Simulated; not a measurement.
# B17N17S: results and run times by method

The system is a supercell of composition B17N17S with a charge of −1 per cell. A run at the HSE06 level (35 atoms, 1×1×1 shifted k mesh) finished in 22 s, on 8 threads of an Intel Xeon at 2.6 GHz (Ice Lake), building on an earlier run. Every run below took under a minute.

Cell: 35 atoms, edges of 7.465, 7.465 and 6.495 Å, angles of 90°, 90° and 120°, 8.96 Å³ per atom. Single points with forces, computed with an electronic-structure code. Settings: a 1×1×1 shifted k mesh; spin-polarised; total moment held. Hardware for each run: 8 threads of an Intel Xeon at 2.6 GHz (Ice Lake).

| Method | Basis | Gap (eV) | Largest force (eV/Å) | Net moment (μB) | Wall time | Notes |
| --- | --- | --- | --- | --- | --- | --- |
| LDA | PAW (an earlier set), 420 eV | 0.50 | 0.264 | 1.00 | 2.6 s |  |
| PBE | PAW (an earlier set), 550 eV | 0.66 | 0.031 | 1.00 | 4.1 s |  |
| r²SCAN | PAW (an earlier set), 500 eV | 1.11 | 0.302 | 1.00 | 6.1 s |  |
| HSE06 | PAW (an earlier set), 420 eV | 2.01 | 0.327 | 1.00 | 22 s | started from an earlier run; also populations, field gradients and analysis of states |

No ratio to PBE is drawn for r²SCAN or HSE06, since the runs differ in settings. The gap is 1.51 eV wider with HSE06 than with LDA.

The HSE06 run was launched with `dft run input.yaml --threads 8 --pin off --max-ram 18841MiB --backend cpu --events-out ev --progress --plain --runs-dir out`.

Times are wall-clock times, each measured once on a host shared with other jobs, which makes it rough. The program was a development build of December 2026, and later builds may differ in speed. With spin, its times can include a search for a lower state. Gaps lie between the cell's highest filled and lowest empty level on the k mesh. The 1×1×1 mesh is coarse, and a denser one would cost more. The results hold for the settings shown, and need not be converged.
